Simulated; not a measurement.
The cost of calculations on C2HOS

C2HOS (SMILES O=C[C]=S) has 5 atoms, and is taken here as neutral and with spin multiplicity 2. A run at the CCSD(T)/def2-SVP level (65 basis functions) needed 8.1 s, on 1 thread of an Arm Neoverse V2. Every run below took under a minute.

Neighbour distances: C–S 1.54 Å, C–O 1.23 Å, C–C 1.40 Å, C–H 1.12 Å. Single points, run with an electronic-structure code. Settings: unrestricted. Each one ran with 1 thread of an Arm Neoverse V2.

Method   Basis                       Energy (hartree)  Correlation energy (hartree)  Wall time  Notes
MP2      def2-TZVPP (149 functions)  −549.36207        −0.65684                      19 s       8 frozen orbitals
CCSD(T)  def2-SVP (65 functions)     −548.97166        −0.58637                      8.1 s      8 frozen orbitals

No cost ratio is given, since the runs differ in settings. ⟨S²⟩ of the unrestricted determinant reaches 1.03, against 0.75 for a pure spin state. The T1 diagnostic reaches 0.045, so coupled cluster is less dependable here than usual.

Another geometry was used too. Neighbour distances: C–S 1.55 Å, C–O 1.22 Å, C–C 1.37 Å, C–H 1.12 Å. Single point, computed with an electronic-structure code. Settings: def2-SVP (65 functions); unrestricted; no search from other starts. r²SCAN-D4 took 2.8 s on 1 thread of an Arm Neoverse V2. Result: energy −549.79276 hartree.

The CCSD(T)/def2-SVP run was launched with:
    dft run input.yaml --threads 1 --pin off --max-ram 2610MiB --events-out events.jsonl --progress --plain --runs-dir runs

Times are wall-clock times, each measured once on a shared host, where other jobs can slow it. The program was a development build of December 2026, and later builds may differ in speed. Unless noted, its times include a search for a lower state from other starts. Results belong to these settings; their convergence is not shown here.
